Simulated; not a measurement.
# What r²SCAN and CCSD(T) cost for C4H5NO2

C4H5NO2 (SMILES NC(=O)C=CC=O) has 12 atoms, and is taken here as neutral and with spin multiplicity 1. A run at the CCSD(T)/def2-SVP level (123 basis functions) took 27 s, on 2 threads of an Intel Xeon at 2.7 GHz. Every run below took under a minute.

Neighbour distances include: C–O 1.21 to 1.22 Å, C–N 1.34 Å, C–C 1.35 to 1.50 Å, N–H 1.01 to 1.02 Å. Single points, run with an electronic-structure code. Each run used 2 threads of an Intel Xeon at 2.7 GHz.
- MP2 (def2-TZVPP, 287 functions; 7 frozen orbitals): 12 s; energy −359.97829 hartree, correlation energy −1.29165 hartree
- CCSD(T) (def2-SVP, 123 functions; 7 frozen orbitals): 27 s; energy −359.38784 hartree, correlation energy −1.11964 hartree

No cost ratio is given, since the runs differ in settings.

Another geometry was used too. Neighbour distances include: C–O 1.21 to 1.22 Å, C–N 1.34 Å, C–C 1.34 to 1.50 Å, N–H 1.01 to 1.02 Å. Single point, run with an electronic-structure code. Settings: def2-SVP (123 functions); no search from other starts. r²SCAN-D4 took 2.7 s on 2 threads of an Intel Xeon at 2.7 GHz. Result: energy −360.15615 hartree.

The CCSD(T)/def2-SVP run was launched with `dft run input.yaml --threads 2 --pin off --max-ram 4350MiB --events-out events.jsonl --progress --plain --runs-dir runs`.

Each time is the wall time of a single run on a shared host, where other jobs can slow it. The program was a development build of December 2026, and later builds may differ in speed. Unless noted, its times include a search for a lower state from other starts. Results belong to these settings; their convergence is not shown here.
